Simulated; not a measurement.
# How long does CCSD(T) take for C4H5F3S2?

C4H5F3S2 (SMILES FC(F)(F)C1SCCS1) has 14 atoms, and is taken here as neutral and with spin multiplicity 1. A run at the CCSD(T)/def2-SVP level (159 basis functions) took 64 s, on 4 threads of an Arm Neoverse V1. Every run below took under five minutes.

Neighbour distances: C–S 1.82 to 1.84 Å, C–F 1.34 Å, C–C 1.52 to 1.53 Å, C–H 1.10 Å. Single points, computed with an electronic-structure code. Each one ran with 4 threads of an Arm Neoverse V1.

| Method | Basis | Energy (hartree) | Correlation energy (hartree) | Wall time | Notes |
| --- | --- | --- | --- | --- | --- |
| MP2 | def2-TZVPP (371 functions) | −1249.73285 | −1.75182 | 14 s | 17 frozen orbitals |
| CCSD(T) | def2-SVP (159 functions) | −1248.61025 | −1.45479 | 64 s | 17 frozen orbitals |

No ratio is drawn from the two times, since the runs differ in settings.

Another geometry was used too. Neighbour distances: C–S 1.81 to 1.84 Å, C–F 1.34 Å, C–C 1.51 to 1.52 Å, C–H 1.09 Å. Single point, run with an electronic-structure code. Settings: def2-SVP (159 functions); no search from other starts. r²SCAN-D4 took 2.5 s on 4 threads of an Arm Neoverse V1. Result: energy −1250.50411 hartree.

The CCSD(T)/def2-SVP run was launched with `dft run input.yaml --threads 4 --pin off --max-ram 7830MiB --events-out events.jsonl --progress --plain --runs-dir runs`.

Each time is the wall time of a single run on a shared host, where other jobs can slow it. The times of the program are those of a development build of December 2026. Unless noted, its times include a search for a lower state from other starts. Results belong to these settings; their convergence is not shown here.
